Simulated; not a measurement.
# The cost of calculations on In2H2Cl2F2

In2H2Cl2F2 has 8 atoms, and is taken here as neutral and with spin multiplicity 1. A run at the r²SCAN-D4/def2-SVP level (126 basis functions) needed 3.3 s, on 2 threads of an Arm Neoverse V1. Every run below took under ten seconds.

Neighbour distances: In–Cl 2.28 to 2.78 Å, In–F 2.22 to 2.43 Å, In–H 1.66 Å, Cl–H 1.28 Å. Single points, computed with an electronic-structure code. Each run used 2 threads of an Arm Neoverse V1.

| Method | Basis | Energy (hartree) | HOMO–LUMO gap (eV) | Wall time | Notes |
| --- | --- | --- | --- | --- | --- |
| r²SCAN-D4 | def2-SVP (126 functions) | −1501.28031 | 4.81 | 3.3 s | no search from other starts; core potential |
| HF | STO-3G (84 functions) | −12472.25254 | – | 1.8 s |  |

No cost ratio is given, since the runs differ in settings.

The r²SCAN-D4/def2-SVP run was launched with `dft run input.yaml --threads 2 --pin off --max-ram 6090MiB --events-out events.jsonl --progress --plain --runs-dir runs`.

Times are wall-clock times, each measured once on a host shared with other jobs, which makes it rough. The program was a development build of December 2026, and later builds may differ in speed. Unless noted, its times include a search for a lower state from other starts. Results belong to these settings; their convergence is not shown here.
